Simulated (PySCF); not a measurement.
# C2H2BF2O at 2 levels of theory: results, times and hardware

C2H2BF2O (SMILES [O+]#CCB(F)F) has 8 atoms, and is taken here with a charge of +1 and with spin multiplicity 1. An NMR calculation at the B3LYP/6-311+G(2d,p) level (174 basis functions) needed 11 s in PySCF, on 1 thread of an Arm Neoverse V2. Every run below took under a minute.

Neighbour distances include: C–O 1.12 Å, B–F 1.28 to 1.29 Å, C–C 1.37 Å, B–C 1.67 Å. NMR calculations, computed with PySCF 2.14.0 (with in-house routines). Settings: density fitting. Each run used 1 thread of an Arm Neoverse V2.

| Method | Basis | Mean C shielding (ppm) | Mean H shielding (ppm) | HOMO–LUMO gap (eV) | Wall time | Notes |
| --- | --- | --- | --- | --- | --- | --- |
| B3LYP | 6-311+G(2d,p) (174 functions) | 107.5 | 28.13 | 8.26 | 11 s |  |
| PBE0 | pcSseg-1 (112 functions) | 107.4 | 27.55 | 8.87 | 7.1 s | also field gradients |

No ratio is drawn from the two times, since the runs differ in settings.

Each time is the wall time of a single run on a host shared with other jobs, which makes it rough. Results belong to these settings; their convergence is not shown here.
